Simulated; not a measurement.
# Zn64Se63S: results and run times by method

The system is a supercell of composition Zn64Se63S with a charge of +1 per cell. A run at the r²SCAN level (128 atoms, 1×1×1 shifted k mesh) finished in 26 s, on one NVIDIA H100 GPU and 4 threads of an AMD EPYC 7R13 (Zen 3). Every run below took under a minute.

Cell: 128 atoms, edges of 16.023 Å, angles of 60°, 22.72 Å³ per atom. Single points with forces, computed with an electronic-structure code. Settings: spin-polarised; total moment held. Hardware for each run: one NVIDIA H100 GPU and 4 threads of an AMD EPYC 7R13 (Zen 3).

| Method | Basis | k mesh | Gap (eV) | Largest force (eV/Å) | Net moment (μB) | Wall time | Notes |
| --- | --- | --- | --- | --- | --- | --- | --- |
| PBE | PAW (an earlier set), 420 eV | 1×1×1 | none | 0.046 | 1.00 | 15 s | started from an earlier run |
| r²SCAN | PAW (an earlier set), 500 eV | 1×1×1 shifted | none | 0.033 | 1.00 | 26 s |  |

No cost ratio is given, since the runs differ in settings.

Each time is the wall time of a single run on a shared host, where other jobs can slow it. Other jobs may have used the GPU too. The program was a development build of December 2026, and later builds may differ in speed. With spin, its times can include a search for a lower state. The 1×1×1 mesh is coarse, and a denser one would cost more. The results hold for the settings shown, and need not be converged.
